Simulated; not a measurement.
# What ωB97X and PBE0 cost for C3H8GeO

C3H8GeO (SMILES C[CH](C)[Ge][OH]) has 13 atoms, and is taken here as neutral and with spin multiplicity 3, which need not be its ground state. A run at the PBE0-D3(BJ)/def2-TZVPP level (284 basis functions) took 8.0 s, on 4 threads of an Arm Neoverse V1. Every run below took under five minutes.

Neighbour distances include: Ge–O 1.79 Å, Ge–C 2.03 Å, C–C 1.52 to 1.53 Å, O–H 0.96 Å. Single points with forces, run with an electronic-structure code. Settings: unrestricted. Each one ran with 4 threads of an Arm Neoverse V1.
- PBE0-D3(BJ) (def2-TZVPP, 284 functions; density fitting): 8.0 s; energy −2270.88758 hartree, dipole 3.14 D
- ωB97X (aug-cc-pVTZ, 427 functions): 65 s; energy −2271.38692 hartree, dipole 3.50 D

No cost ratio is given, since the runs differ in settings.

The PBE0-D3(BJ)/def2-TZVPP run was launched with `dft run in.yaml --threads 4 --pin off --events-out ev --progress --plain --max-ram 11315MiB`.

Each time is the wall time of a single run on a host shared with other jobs, which makes it rough. The program was a development build of December 2026, and later builds may differ in speed. Unless noted, its times include a search for a lower state from other starts. Results belong to these settings; their convergence is not shown here.
